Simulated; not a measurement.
Timings for LaRuO4: PBE and r²SCAN

The system is a crystal of composition LaRuO4. A run at the r²SCAN level (6 atoms, 6×6×10 k mesh) took 3.3 min, on 1 thread of an Intel Xeon at 2.5 GHz (Skylake/Cascade Lake). Every run below took under five minutes.

Starting cell: 6 atoms, space group Cmmm, edges of 4.972, 4.972 and 3.270 Å, angles of 90°, 90° and 90.4°, 13.47 Å³ per atom. Relaxation of cell and atoms, run with an electronic-structure code. Further output: populations. Settings: plane waves to 420 eV with PAW; a 3×3×4 k mesh; spin-polarised. PBE took 54 s on 1 thread of an Intel Xeon at 2.5 GHz (Skylake/Cascade Lake). Result: relaxed volume 14.36 Å³/atom, no gap, net moment 1.76 μB.

Another cell: 6 atoms, space group Cmmm, edges of 5.081, 5.081 and 3.348 Å, angles of 90°, 90° and 91°, 14.40 Å³ per atom. Single point with forces, stress and populations, computed with an electronic-structure code. Settings: plane waves to 500 eV with PAW; a 6×6×10 k mesh; spin-polarised. r²SCAN took 3.3 min on 1 thread of an Intel Xeon at 2.5 GHz (Skylake/Cascade Lake). Result: no gap, pressure −2.5 GPa, largest force 0.127 eV/Å, net moment 2.40 μB.

The r²SCAN run was launched with:
    dft run input.yaml --threads 1 --pin off --max-ram 2560MiB --backend cpu --events-out ev --progress --plain --runs-dir out

Each time is the wall time of a single run on a shared host, where other jobs can slow it. The times of the program are those of a development build of December 2026. With spin, its times can include a search for a lower state. The 3×3×4 mesh is coarse, and a denser one would cost more. Some runs may not have reached the lowest state. Results belong to these settings; their convergence is not shown here.
